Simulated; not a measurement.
What PBE and PBE0 cost for C15H14S3

C15H14S3 (SMILES Cc1csc(-c2sc(-c3sccc3C)cc2C)c1) has 32 atoms, and is taken here as neutral and with spin multiplicity 1. A run at the PBE0-D4/def2-TZVP level (660 basis functions) needed 9.5 s, on one NVIDIA H100 GPU and 2 threads of an AMD EPYC 7R13 (Zen 3), building on an earlier run.

Neighbour distances: C–S 1.73 to 1.76 Å, C–C 1.38 to 1.50 Å, C–H 1.10 to 1.11 Å. Single points, computed with an electronic-structure code. Settings: def2-TZVP (660 functions); no search from other starts; density fitting; started from an earlier run. Each one ran with one NVIDIA H100 GPU and 2 threads of an AMD EPYC 7R13 (Zen 3).

Method     Energy (hartree)  HOMO–LUMO gap (eV)  Dipole (D)  Wall time  Notes
PBE-D4     −1773.64032       2.18                –           7.0 s
r²SCAN-D4  −1774.44975       2.34                0.90        11 s       also forces
PBE0-D4    −1773.77675       3.59                –           9.5 s

No ratio to PBE-D4 is drawn for r²SCAN-D4 or PBE0-D4, because of different settings or a start from an earlier run.

The PBE0-D4 run was launched with:
    dft run in.yaml --threads 2 --pin off --events-out ev --progress --plain --max-ram 32768MiB --backend cuda --devices 0, --max-vram 18GiB

Times are wall-clock times, each measured once on a shared host, where other jobs can slow it. Other jobs may have used the GPU too. The times of the program are those of a development build of December 2026. Results belong to these settings; their convergence is not shown here.
